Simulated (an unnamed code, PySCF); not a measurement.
How long does CCSD(T) take for C4H8OS?

C4H8OS (SMILES COC1CC1S) has 14 atoms, and is taken here as neutral and with spin multiplicity 1. A run at the CCSD(T)/def2-SVP level (128 basis functions) took 44 s in the unnamed code, on 2 threads of an Intel Xeon at 2.5 GHz (Skylake/Cascade Lake).

Neighbour distances include: C–S 1.81 Å, C–O 1.39 to 1.42 Å, C–C 1.50 to 1.52 Å, S–H 1.37 Å. Single points, run with the unnamed code. Each one ran with 2 threads of an Intel Xeon at 2.5 GHz (Skylake/Cascade Lake).

Method   Basis                       Energy (hartree)  Correlation energy (hartree)  Wall time  Notes
MP2      def2-TZVPP (309 functions)  −629.65311        −1.09429                      27 s       10 frozen orbitals
CCSD(T)  def2-SVP (128 functions)    −629.12914        −0.96808                      44 s       10 frozen orbitals

No ratio is drawn from the two times, since the runs differ in settings.

Another geometry was used too. Neighbour distances include: C–S 1.80 Å, C–O 1.39 to 1.41 Å, C–C 1.50 to 1.51 Å, S–H 1.33 Å. Single points, run with PySCF 2.14.0 (with in-house routines). Settings: density fitting. Each one ran with 1 thread of an Arm Neoverse V1.

Method  Basis                      Energy (hartree)  HOMO–LUMO gap (eV)  Dipole (D)  Notes
OLYP    def2-SVPD (194 functions)  −630.25038        4.76                2.85
PBE0    def2-TZVP (240 functions)  −630.29801        7.47                3.72        continuum solvent, acetone

Another geometry was used too. Neighbour distances include: C–S 1.80 Å, C–O 1.39 to 1.41 Å, C–C 1.49 to 1.51 Å, S–H 1.33 Å. Single point, run with the unnamed code. Settings: def2-SVP (128 functions); no search from other starts. r²SCAN-D4 took 4.8 s on 2 threads of an Intel Xeon at 2.5 GHz (Skylake/Cascade Lake). Result: energy −630.14350 hartree, HOMO–LUMO gap 5.93 eV.

The CCSD(T)/def2-SVP run was launched with:
    dft run input.yaml --threads 2 --pin off --max-ram 5220MiB --events-out events.jsonl --progress --plain --runs-dir runs

Times are wall-clock times, each measured once on a shared host, where other jobs can slow it. The times of the unnamed code are those of a development build of December 2026. Unless noted, its times include a search for a lower state from other starts. The results hold for the settings shown, and need not be converged.
